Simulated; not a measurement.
# How long does r²SCAN take for GaAlBSiH6?

GaAlBSiH6 has 10 atoms, and is taken here with a charge of +1 and with spin multiplicity 1. A run at the r²SCAN-D4/def2-SVP level (112 basis functions) took 2.6 s, on 2 threads of an Intel Xeon Platinum 8259CL (Cascade Lake).

Neighbour distances include: Al–Si 2.63 Å, Al–B 2.08 Å, Si–H 1.49 to 1.50 Å, Al–H 1.67 to 1.68 Å. No bond of normal length joins AlBSiH6 and Ga, which come within 2.43 Å. Single points, computed with an electronic-structure code. Hardware for each run: 2 threads of an Intel Xeon Platinum 8259CL (Cascade Lake).
- r²SCAN-D4 (def2-SVP, 112 functions; no search from other starts): 2.6 s; energy −2484.33734 hartree, HOMO–LUMO gap 2.19 eV
- HF (STO-3G, 47 functions): 2.1 s; energy −2453.01249 hartree

No ratio is drawn from the two times, since the runs differ in settings.

The r²SCAN-D4/def2-SVP run was launched with `dft run input.yaml --threads 2 --pin off --max-ram 4350MiB --events-out events.jsonl --progress --plain --runs-dir runs`.

Times are wall-clock times, each measured once on a shared host, where other jobs can slow it. The times of the program are those of a development build of December 2026. Unless noted, its times include a search for a lower state from other starts. Results belong to these settings; their convergence is not shown here.
